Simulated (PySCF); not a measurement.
C4H9AlN2: results and run times by method

C4H9AlN2 (SMILES CC#[N+][AlH2-][CH]=NC) has 16 atoms, and is taken here as neutral and with spin multiplicity 1. An NMR calculation at the PBE0/pcSseg-1 level (171 basis functions) took 19 s in PySCF, on 1 thread of an Intel Xeon Platinum 8488C (Sapphire Rapids). Every run below took under a minute.

Neighbour distances include: Al–N 2.03 Å, Al–C 2.02 Å, C–N 1.15 to 1.43 Å, C–C 1.45 Å. TDDFT calculation with polarisability, run with PySCF 2.14.0 (with in-house routines). Settings: def2-SVPD (216 functions); density fitting; continuum solvent, acetonitrile. CAM-B3LYP (6 singlets) took 34 s on 1 thread of an Intel Xeon Platinum 8488C (Sapphire Rapids). Result: lowest singlet excitation 3.92 eV, HOMO–LUMO gap 8.00 eV.

The geometry is the same as above. NMR calculation, run with PySCF 2.14.0 (with in-house routines). Settings: pcSseg-1 (171 functions); density fitting; continuum solvent, chloroform. PBE0 took 19 s on 1 thread of an Intel Xeon Platinum 8488C (Sapphire Rapids). Result: mean C shielding 86.3 ppm, mean H shielding 27.33 ppm, HOMO–LUMO gap 5.39 eV.

Times are wall-clock times, each measured once on a shared host, where other jobs can slow it. The results hold for the settings shown, and need not be converged.
